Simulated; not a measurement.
# CH3BrSZn at 11 levels of theory: results, times and hardware

CH3BrSZn (SMILES C[S][Zn][Br]) has 7 atoms, and is taken here as neutral and with spin multiplicity 1. A run at the CCSD(T)/def2-TZVPP level (227 basis functions) needed 63 s, on 4 threads of an Intel Xeon Platinum 8581C (Emerald Rapids).

Neighbour distances: Zn–Br 2.24 Å, Zn–S 2.16 Å, C–S 1.82 Å, C–H 1.09 Å. Single points, computed with an electronic-structure code. Each one ran with 4 threads of an Intel Xeon Platinum 8581C (Emerald Rapids).

| Method | Basis | Energy (hartree) | Correlation energy (hartree) | HOMO–LUMO gap (eV) | Dipole (D) | Wall time | Notes |
| --- | --- | --- | --- | --- | --- | --- | --- |
| BLYP-D4 | def2-TZVPP (227 functions) | −4791.86882 | – | 3.69 | – | 1.1 s |  |
| revPBE-D4 | def2-TZVPP (227 functions) | −4791.36212 | – | 3.86 | – | 1.1 s |  |
| B97M-V | def2-TZVPP (227 functions) | −4790.85261 | – | 4.25 | – | 4.6 s |  |
| r²SCAN-D4 | def2-TZVPP (227 functions) | −4791.69524 | – | 4.32 | 2.06 | 2.6 s | also forces |
| HSE06-D4 | def2-TZVPP (227 functions) | −4791.03832 | – | 5.06 | – | 2.4 s |  |
| PBE0-D4 | def2-TZVPP (227 functions) | −4791.04538 | – | 5.82 | – | 2.1 s |  |
| r²SCANh-D4 | def2-TZVPP (227 functions) | −4791.67631 | – | 5.06 | – | 3.2 s |  |
| B2PLYP | def2-TZVPP (227 functions) | −4790.94501 | – | – | – | 3.2 s | 24 frozen orbitals |
| MP2 | def2-QZVPP (406 functions) | −4789.09931 | −1.50393 | – | – | 12 s | 24 frozen orbitals |
| RPA@PBE | def2-TZVPP (227 functions) | −4789.02957 | −1.61601 | – | – | 2.6 s | 24 frozen orbitals |
| CCSD(T) | def2-TZVPP (227 functions) | −4788.63579 | −1.14536 | – | – | 63 s | 24 frozen orbitals |

On like hardware and at like settings, B2PLYP/def2-TZVPP took about 2.7 times as long as BLYP-D4/def2-TZVPP, RPA@PBE/def2-TZVPP about 2.3 times and CCSD(T)/def2-TZVPP about 55 times. No ratio to BLYP-D4/def2-TZVPP is drawn for r²SCAN-D4/def2-TZVPP or MP2/def2-QZVPP, since the runs differ in settings.

The CCSD(T)/def2-TZVPP run was launched with `dft run in.yaml --threads 4 --pin off --events-out ev --progress --plain --max-ram 10444MiB`.

Each time is the wall time of a single run on a host shared with other jobs, which makes it rough. The times of the program are those of a development build of December 2026. Unless noted, its times include a search for a lower state from other starts. Results belong to these settings; their convergence is not shown here.
